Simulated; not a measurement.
# What PBE and CCSD(T) cost for In2Sn2

In2Sn2 has 4 atoms, and is taken here as neutral and with spin multiplicity 1. A run at the CCSD(T)/def2-SVPD level (128 basis functions) took 22 s, on 4 threads of an Arm Neoverse V2, building on an earlier run.

Neighbour distances: Sn–Sn 3.10 Å, In–Sn 2.92 Å. Single points, run with an electronic-structure code. Settings: no search from other starts; core potential. Each one ran with 4 threads of an Arm Neoverse V2.
- PBE-D4 (def2-TZVPD, 224 functions; started from an earlier run): 3.3 s; energy −809.00118 hartree, HOMO–LUMO gap 0.46 eV
- r²SCAN-D4 (def2-TZVPD, 224 functions; started from an earlier run): 6.5 s; energy −809.27556 hartree, HOMO–LUMO gap 0.56 eV
- PBE0-D4 (def2-TZVPD, 224 functions): 6.0 s; energy −808.99162 hartree, HOMO–LUMO gap 1.55 eV
- CCSD(T) (def2-SVPD, 128 functions; 16 frozen orbitals; started from an earlier run): 22 s; energy −805.59722 hartree, correlation energy −0.44032 hartree

No ratio to PBE-D4/def2-TZVPD is drawn for r²SCAN-D4/def2-TZVPD, PBE0-D4/def2-TZVPD or CCSD(T)/def2-SVPD, because of different settings or a start from an earlier run.

The CCSD(T)/def2-SVPD run was launched with `dft run in.yaml --threads 4 --pin off --events-out ev --progress --plain --max-ram 4787MiB`.

Each time is the wall time of a single run on a host shared with other jobs, which makes it rough. The program was a development build of December 2026, and later builds may differ in speed. Results belong to these settings; their convergence is not shown here.
